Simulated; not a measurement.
The cost of calculations on Cs2SiP2

The system is a crystal of composition Cs2SiP2. A run at the r²SCAN level (10 atoms, 6×6×6 k mesh) took 69 s, on 2 threads of an Arm Neoverse V1. Every run below took under five minutes.

Cell: 10 atoms, space group Ibam, edges of 8.659 Å, angles of 128.3°, 68.7° and 138.1°, 33.44 Å³ per atom. Single points with forces, stress and bands on a path, computed with an electronic-structure code. Settings: a 6×6×6 k mesh; no spin polarisation. Hardware for each run: 2 threads of an Arm Neoverse V1.

Method  Basis        Gap (eV)  Pressure (GPa)  Largest force (eV/Å)  Wall time
PBE     PAW, 420 eV  1.32      0.6             0.193                 33 s
r²SCAN  PAW, 500 eV  1.64      0.0             0.002                 69 s

No ratio is drawn from the two times, since the runs differ in settings.

The r²SCAN run was launched with:
    dft run input.yaml --threads 2 --pin off --max-ram 3686MiB --backend cpu --events-out ev --progress --plain --runs-dir out

Times are wall-clock times, each measured once on a shared host, where other jobs can slow it. The times of the program are those of a development build of December 2026. Gaps are read on the k mesh, which can miss the band edges. The results hold for the settings shown, and need not be converged.
